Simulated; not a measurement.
# Timings for C5H5F2O: r²SCAN, CCSD(T) and more

C5H5F2O (SMILES C=CC(C#[O+])C(F)F) has 13 atoms, and is taken here with a charge of +1 and with spin multiplicity 1. A run at the CCSD(T)/def2-SVP level (137 basis functions) finished in 33 s, on 4 threads of an Arm Neoverse V1. Every run below took under a minute.

Neighbour distances: C–F 1.33 Å, C–O 1.12 Å, C–C 1.33 to 1.56 Å, C–H 1.09 to 1.11 Å. Single points, run with an electronic-structure code. Hardware for each run: 4 threads of an Arm Neoverse V1.

| Method | Basis | Energy (hartree) | Correlation energy (hartree) | Wall time | Notes |
| --- | --- | --- | --- | --- | --- |
| MP2 | def2-TZVPP (318 functions) | −467.36503 | −1.49426 | 9.3 s | 8 frozen orbitals |
| CCSD(T) | def2-SVP (137 functions) | −466.58339 | −1.27240 | 33 s | 8 frozen orbitals |

No cost ratio is given, since the runs differ in settings.

Another geometry was used too. Neighbour distances: C–F 1.33 Å, C–O 1.12 Å, C–C 1.32 to 1.58 Å, C–H 1.08 to 1.10 Å. Single point, computed with an electronic-structure code. Settings: def2-SVP (137 functions); no search from other starts. r²SCAN-D4 took 1.9 s on 4 threads of an Arm Neoverse V1. Result: energy −467.51308 hartree.

The CCSD(T)/def2-SVP run was launched with `dft run input.yaml --threads 4 --pin off --max-ram 7830MiB --events-out events.jsonl --progress --plain --runs-dir runs`.

Each time is the wall time of a single run on a shared host, where other jobs can slow it. The times of the program are those of a development build of December 2026. Unless noted, its times include a search for a lower state from other starts. The results hold for the settings shown, and need not be converged.
